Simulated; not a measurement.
What PBE and CCSD(T) cost for C2H6BClGe

C2H6BClGe has 11 atoms, and is taken here as neutral and with spin multiplicity 1. A run at the CCSD(T)/def2-TZVPP level (267 basis functions) took 5.1 min, on 4 threads of an Arm Neoverse V1.

Neighbour distances include: Ge–Cl 2.15 Å, B–Ge 1.96 Å, C–C 1.49 Å, B–C 1.46 Å. Single points, computed with an electronic-structure code. Hardware for each run: 4 threads of an Arm Neoverse V1.

Method     Basis                       Energy (hartree)  Correlation energy (hartree)  HOMO–LUMO gap (eV)  Dipole (D)  Wall time  Notes
PBE-D4     def2-TZVPP (267 functions)  −2641.26730       –                             2.22                2.40        3.4 s      also forces
r²SCAN-D4  def2-TZVPP (267 functions)  −2641.80889       –                             2.42                2.54        7.0 s      also forces
B3LYP-D4   def2-TZVPP (267 functions)  −2641.99982       –                             3.39                2.45        7.0 s      also forces
PBE0-D4    def2-TZVPP (267 functions)  −2641.37041       –                             3.73                –           4.5 s
ωB97X-V    def2-TZVPP (267 functions)  −2641.61520       –                             7.59                –           11 s
B2PLYP     def2-TZVPP (267 functions)  −2641.30914       –                             –                   –           8.5 s      17 frozen orbitals
MP2        def2-QZVPP (510 functions)  −2640.05716       −1.20034                      –                   –           42 s       17 frozen orbitals
CCSD(T)    def2-TZVPP (267 functions)  −2639.77493       −0.97735                      –                   –           5.1 min    17 frozen orbitals

At the same numerical settings on the same kind of machine, r²SCAN-D4/def2-TZVPP took about 2.1 times as long as PBE-D4/def2-TZVPP, and B3LYP-D4/def2-TZVPP about 2.1 times. No ratio to PBE-D4/def2-TZVPP is drawn for the other higher levels, since the runs differ in settings.

The CCSD(T)/def2-TZVPP run was launched with:
    dft run in.yaml --threads 4 --pin off --events-out ev --progress --plain --max-ram 10444MiB

Times are wall-clock times, each measured once on a host shared with other jobs, which makes it rough. The times of the program are those of a development build of December 2026. Unless noted, its times include a search for a lower state from other starts. The results hold for the settings shown, and need not be converged.
